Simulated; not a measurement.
# SiPHO2: results and run times by method

SiPHO2 (SMILES [O+]#[PH][O+]=[Si-2]) has 5 atoms, and is taken here as neutral and with spin multiplicity 1. A run at the r²SCAN-D4/def2-SVP level (69 basis functions) finished in 1.6 s, on 1 thread of an Arm Neoverse V2. Every run below took under ten seconds.

Neighbour distances: P–O 1.47 to 1.94 Å, Si–O 1.52 Å, P–H 1.46 Å. Single points, computed with an electronic-structure code. Each run used 1 thread of an Arm Neoverse V2.
- r²SCAN-D4 (def2-SVP, 69 functions; no search from other starts): 1.6 s; energy −781.41658 hartree
- HF (STO-3G, 29 functions): 0.16 s; energy −770.63909 hartree

No ratio is drawn from the two times, since the runs differ in settings.

The r²SCAN-D4/def2-SVP run was launched with `dft run input.yaml --threads 1 --pin off --max-ram 2610MiB --events-out events.jsonl --progress --plain --runs-dir runs`.

Each time is the wall time of a single run on a host shared with other jobs, which makes it rough. The program was a development build of December 2026, and later builds may differ in speed. Unless noted, its times include a search for a lower state from other starts. The results hold for the settings shown, and need not be converged.
